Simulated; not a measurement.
# Timings for Sb6O13: PBE, HSE06 and more

The system is a crystal of composition Sb6O13. A run at the HSE06 level (19 atoms, 4×4×4 k mesh) needed 4.6 min, on one NVIDIA H100 GPU and 2 threads of an AMD EPYC 7R13 (Zen 3).

Cell: 19 atoms, space group Imm2, edges of 7.308 Å, angles of 120.7°, 120.4° and 89°, 14.40 Å³ per atom. Single points with forces, stress and bands on a path, computed with an electronic-structure code. Settings: no spin polarisation. Each run used one NVIDIA H100 GPU and 2 threads of an AMD EPYC 7R13 (Zen 3).
- PBE (plane waves to 420 eV with PAW; 6×6×6 mesh): 26 s; gap 1.96 eV, pressure 6.4 GPa, largest force 0.542 eV/Å
- r²SCAN (plane waves to 500 eV with PAW; 6×6×6 mesh): 24 s; gap 2.54 eV, pressure 0.0 GPa, largest force 0.003 eV/Å
- HSE06 (plane waves to 420 eV with PAW; 4×4×4 mesh; also fields on a grid): 4.6 min; gap 3.23 eV, pressure −1.5 GPa, largest force 0.258 eV/Å
- PBE0 (plane waves to 420 eV with PAW; 4×4×4 mesh): 4.5 min; gap 3.96 eV, pressure −1.6 GPa, largest force 0.261 eV/Å

No ratio to PBE is drawn for r²SCAN, HSE06 or PBE0, since the runs differ in settings.

Starting cell: 19 atoms, space group Imm2, edges of 7.398 Å, angles of 120.7°, 120.4° and 89.1°, 14.94 Å³ per atom. Relaxation of cell and atoms, run with an electronic-structure code. Settings: plane waves to 500 eV with PAW; a 4×4×4 k mesh; no spin polarisation. r²SCAN took 46 s on one NVIDIA H100 GPU and 2 threads of an AMD EPYC 7R13 (Zen 3). Result: relaxed volume 14.40 Å³/atom, gap 2.54 eV.

Times are wall-clock times, each measured once on a shared host, where other jobs can slow it. Other jobs may have used the GPU too. The times of the program are those of a development build of December 2026. Gaps are read on the k mesh, which can miss the band edges. Results belong to these settings; their convergence is not shown here.
